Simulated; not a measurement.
# The cost of calculations on C4F

C4F (SMILES [C]#CC#CF) has 5 atoms, and is taken here as neutral and with spin multiplicity 2. A run at the MP2/def2-TZVPP level (155 basis functions) finished in 17 s, on 1 thread of an AMD EPYC 9R45 (Zen 5).

Neighbour distances: C–F 1.26 Å, C–C 1.22 to 1.34 Å. Single points, run with an electronic-structure code. Settings: unrestricted. Hardware for each run: 1 thread of an AMD EPYC 9R45 (Zen 5).
- PBE0 (def2-TZVPD, 188 functions; also forces): 19 s; energy −251.79836 hartree, dipole 4.02 D
- MP2 (def2-TZVPP, 155 functions; 5 frozen orbitals): 17 s; energy −251.50211 hartree, correlation energy −0.75210 hartree
- CCSD(T) (def2-SVP, 70 functions; 5 frozen orbitals): 9.3 s; energy −251.12724 hartree, correlation energy −0.67698 hartree

No ratio to PBE0/def2-TZVPD is drawn for MP2/def2-TZVPP or CCSD(T)/def2-SVP, since the runs differ in settings. ⟨S²⟩ of the unrestricted determinant reaches 1.17, against 0.75 for a pure spin state. The T1 diagnostic reaches 0.051, so coupled cluster is less dependable here than usual.

Another geometry was used too. Neighbour distances: C–F 1.28 Å, C–C 1.21 to 1.36 Å. Single point, run with an electronic-structure code. Settings: def2-SVP (70 functions); unrestricted; no search from other starts. r²SCAN-D4 took 1.9 s on 1 thread of an AMD EPYC 9R45 (Zen 5). Result: energy −251.65434 hartree.

The MP2/def2-TZVPP run was launched with `dft run input.yaml --threads 1 --pin off --max-ram 2610MiB --events-out events.jsonl --progress --plain --runs-dir runs`.

Times are wall-clock times, each measured once on a host shared with other jobs, which makes it rough. The program was a development build of December 2026, and later builds may differ in speed. Unless noted, its times include a search for a lower state from other starts. The results hold for the settings shown, and need not be converged.
